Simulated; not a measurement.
How long does CCSDT(Q) take for GaPN?

GaPN has 3 atoms, and is taken here with a charge of +1 and with spin multiplicity 5, which need not be its ground state. A run at the CCSDT(Q)/cc-pVDZ level (59 basis functions) needed 67 s, on 1 thread of an AMD EPYC 7R43 (Zen 3). Every run below took under five minutes.

Neighbour distances: Ga–P 2.17 Å, Ga–N 1.84 Å. Single points, run with an electronic-structure code. Settings: cc-pVDZ (59 functions). Hardware for each run: 1 thread of an AMD EPYC 7R43 (Zen 3).

Method    Energy (hartree)  Correlation energy (hartree)  Wall time  Notes
PBE       −2319.95095       –                             6.0 s      unrestricted
revPBE    −2320.24950       –                             6.5 s      unrestricted
r²SCAN    −2320.39645       –                             17 s       unrestricted
HF        −2318.05730       –                             6.0 s      unrestricted
B3LYP     −2320.52725       –                             6.5 s      unrestricted
HSE06     −2320.01304       –                             7.5 s      unrestricted
PBE0      −2320.02243       –                             7.5 s      unrestricted
B2PLYP    −2319.87062       –                             10 s       20 frozen orbitals; unrestricted
MP2       −2318.27767       −0.23104                      4.3 s      15 frozen orbitals; restricted open-shell; no search from other starts; also forces
RPA@PBE   −2318.41710       −0.40096                      10 s       20 frozen orbitals; unrestricted
CCSD(T)   −2318.30504       −0.24774                      18 s       20 frozen orbitals; unrestricted
CCSDT(Q)  −2318.30759       −0.25028                      67 s       20 frozen orbitals; unrestricted

No ratio to PBE is drawn for the higher levels, because of different settings or searches for a lower state. CCSDT(Q) lies 2.55 millihartree below CCSD(T).

The CCSDT(Q) run was launched with:
    dft run in.yaml --threads 1 --pin off --events-out ev --progress --plain --max-ram 2393MiB

Each time is the wall time of a single run on a shared host, where other jobs can slow it. The times of the program are those of a development build of December 2026. Unless noted, its times include a search for a lower state from other starts. Results belong to these settings; their convergence is not shown here.
